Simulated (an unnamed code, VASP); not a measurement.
# YbB6 at 5 levels of theory: results, times and hardware

The system is a crystal of composition YbB6. A run at the PBE0 level (7 atoms, 4×4×4 k mesh) needed 32 min in VASP, with 4 MPI ranks on an Intel Xeon Platinum 8488C (Sapphire Rapids).

Cell: 7 atoms, space group Pm-3m, edges of 4.144 Å, angles of 90°, 10.17 Å³ per atom. Single points with forces, stress and populations, computed with VASP 6.6.1. Settings: plane waves to 520 eV with PAW (B, Yb); spin-polarised.
- PBE (5×5×5 mesh; also bands on a path): 6.3 min with 1 MPI rank on an AMD EPYC 9R45 (Zen 5); pressure −0.2 GPa, largest force 1.674 eV/Å, net moment 0.07 μB
- revPBE (5×5×5 mesh; also bands on a path): 5.1 min with 1 MPI rank on an AMD EPYC 9R45 (Zen 5); pressure 2.3 GPa, largest force 1.753 eV/Å, net moment 0.00 μB
- r²SCAN (5×5×5 mesh; also bands on a path): 13 min with 1 MPI rank on an AMD EPYC 9R45 (Zen 5); no gap, pressure −1.8 GPa, largest force 1.660 eV/Å, net moment 0.08 μB
- PBE0 (4×4×4 mesh; also fields on a grid): 32 min with 4 MPI ranks on an Intel Xeon Platinum 8488C (Sapphire Rapids); gap 0.83 eV, pressure −0.6 GPa, largest force 1.224 eV/Å, net moment 0.00 μB

No ratio to PBE is drawn for r²SCAN or PBE0, since the runs differ in hardware or settings. The forces show that the atoms are well away from equilibrium. The time of PBE0 includes a first step with PBE, which took 40 s.

The starting cell is the same as above. Relaxations of cell and atoms, run with the unnamed code. Settings: a 6×6×6 k mesh; no spin polarisation.
- PBEsol (plane waves to 420 eV with PAW): relaxed volume 9.83 Å³/atom, gap 0.09 eV
- r²SCAN (plane waves to 500 eV with PAW): relaxed volume 9.92 Å³/atom, no gap

Each step of the PBE0 run was launched with `mpirun -np 4 vasp_std > vasp.out`.

Each time is the wall time of a single run on a shared host, where other jobs can slow it. Gaps are read on the k mesh, which can miss the band edges. The results hold for the settings shown, and need not be converged.
